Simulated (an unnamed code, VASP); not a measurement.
# Timings for Zr3O5: PBE and r²SCAN

The system is a slab of composition Zr3O5. A run at the r²SCAN+rVV10 level (8 atoms, 12×12×1 k mesh) finished in 44 min in VASP, with 1 MPI rank on an Intel Xeon.

Starting cell: 8 atoms, edges of 3.617, 3.617 and 25.414 Å, angles of 90°, 90° and 120°. Relaxation of the atoms, run with the unnamed code. Further output: fields on a grid. Settings: plane waves to 420 eV with PAW (an earlier set); a 12×12×1 k mesh; no spin polarisation; PBE. Result: gap 0.09 eV.

Another structure of this composition: 8 atoms, edges of 3.591, 3.591 and 26.267 Å, angles of 90°, 90° and 120°. Single point with forces and stress, computed with VASP 6.6.1. Settings: plane waves to 580 eV with PAW (O, Zr_sv); a 12×12×1 k mesh; no spin polarisation. r²SCAN+rVV10 took 44 min with 1 MPI rank on an Intel Xeon. Result: gap 0.17 eV, largest force 0.841 eV/Å.

The forces show that the atoms are well away from equilibrium. The time of r²SCAN+rVV10 includes a first step with PBE, which took 7.4 min.

Each step of the r²SCAN+rVV10 run was launched with `mpirun -np 1 vasp_std > vasp.out`.

Times are wall-clock times, each measured once on a host shared with other jobs, which makes it rough. The unnamed code was a development build of December 2026. Gaps lie between the cell's highest filled and lowest empty level on the k mesh. Results belong to these settings; their convergence is not shown here.
